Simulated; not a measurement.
# What r²SCAN and CCSD(T) cost for C6H8OS

C6H8OS (SMILES C=C(C=O)C=C(C)S) has 16 atoms, and is taken here as neutral and with spin multiplicity 1. A run at the CCSD(T)/def2-SVP level (156 basis functions) needed 71 s, on 2 threads of an Arm Neoverse V2.

Neighbour distances include: C–S 1.77 Å, C–O 1.21 Å, C–C 1.36 to 1.50 Å, S–H 1.35 Å. Single points, run with an electronic-structure code. Hardware for each run: 2 threads of an Arm Neoverse V2.

| Method | Basis | Energy (hartree) | Correlation energy (hartree) | Wall time | Notes |
| --- | --- | --- | --- | --- | --- |
| MP2 | def2-TZVPP (371 functions) | −705.71279 | −1.37838 | 19 s | 12 frozen orbitals |
| CCSD(T) | def2-SVP (156 functions) | −705.07840 | −1.22889 | 71 s | 12 frozen orbitals |

No ratio is drawn from the two times, since the runs differ in settings.

Another geometry was used too. Neighbour distances include: C–S 1.75 Å, C–O 1.21 Å, C–C 1.35 to 1.50 Å, S–H 1.34 Å. Single point, computed with an electronic-structure code. Settings: def2-SVP (156 functions); no search from other starts. r²SCAN-D4 took 3.6 s on 2 threads of an Arm Neoverse V2. Result: energy −706.26521 hartree, HOMO–LUMO gap 2.34 eV.

The CCSD(T)/def2-SVP run was launched with `dft run input.yaml --threads 2 --pin off --max-ram 5220MiB --events-out events.jsonl --progress --plain --runs-dir runs`.

Times are wall-clock times, each measured once on a host shared with other jobs, which makes it rough. The program was a development build of December 2026, and later builds may differ in speed. Unless noted, its times include a search for a lower state from other starts. Results belong to these settings; their convergence is not shown here.
